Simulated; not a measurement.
# What PBE and MP2 cost for GaGe18H28

GaGe18H28 has 47 atoms, and is taken here as neutral and with spin multiplicity 2. A run at the MP2/def2-SVP level (748 basis functions) needed 24 s, on one NVIDIA H100 GPU and 11 threads of an AMD EPYC 7R13 (Zen 3), building on an earlier run.

Neighbour distances: Ge–Ge 2.45 to 2.48 Å, Ga–Ge 2.44 to 2.54 Å, Ge–H 1.55 to 1.56 Å. Single points, computed with an electronic-structure code. Settings: unrestricted; no search from other starts. Each run used one NVIDIA H100 GPU and 11 threads of an AMD EPYC 7R13 (Zen 3).
- PBE-D4 (def2-TZVP, 1080 functions; density fitting; started from an earlier run; also forces): 10 s; energy −39322.22822 hartree, dipole 0.56 D
- r²SCAN-D4 (def2-TZVP, 1080 functions; density fitting; started from an earlier run): 10 s; energy −39328.01031 hartree
- HF (6-31G, 569 functions; density fitting): 8.5 s; energy −39289.84669 hartree
- B3LYP-D4 (6-31G, 569 functions; density fitting): 8.0 s; energy −39322.40541 hartree
- PBE0-D4 (def2-TZVP, 1080 functions; density fitting; started from an earlier run; also forces): 26 s; energy −39323.26664 hartree, dipole 0.65 D
- MP2 (def2-SVP, 748 functions; 171 frozen orbitals; started from an earlier run): 24 s; energy −39295.84004 hartree, correlation energy −4.40982 hartree

No ratio to PBE-D4/def2-TZVP is drawn for the higher levels, because of different settings or a start from an earlier run.

The MP2/def2-SVP run was launched with `dft run in.yaml --threads 11 --pin off --events-out ev --progress --plain --max-ram 110592MiB --backend cuda --devices 0, --max-vram 75GiB`.

Times are wall-clock times, each measured once on a shared host, where other jobs can slow it. The program was a development build of December 2026, and later builds may differ in speed. Results belong to these settings; their convergence is not shown here.
